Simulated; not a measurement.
# How long does r²SCAN take for CH3F2GeK?

CH3F2GeK has 8 atoms, and is taken here as neutral and with spin multiplicity 1. A run at the r²SCAN-D4/def2-SVP level (113 basis functions) needed 2.1 s, on 2 threads of an Arm Neoverse V2.

Neighbour distances include: K–Ge 3.03 Å, Ge–F 2.06 Å, Ge–C 2.05 Å, K–F 2.11 Å. Single points, run with an electronic-structure code. Each run used 2 threads of an Arm Neoverse V2.

| Method | Basis | Energy (hartree) | Wall time | Notes |
| --- | --- | --- | --- | --- |
| r²SCAN-D4 | def2-SVP (113 functions) | −2915.96419 | 2.1 s | no search from other starts |
| HF | STO-3G (49 functions) | −2880.07129 | 0.24 s |  |

No cost ratio is given, since the runs differ in settings.

The r²SCAN-D4/def2-SVP run was launched with `dft run input.yaml --threads 2 --pin off --max-ram 4350MiB --events-out events.jsonl --progress --plain --runs-dir runs`.

Each time is the wall time of a single run on a shared host, where other jobs can slow it. The times of the program are those of a development build of December 2026. Unless noted, its times include a search for a lower state from other starts. The results hold for the settings shown, and need not be converged.
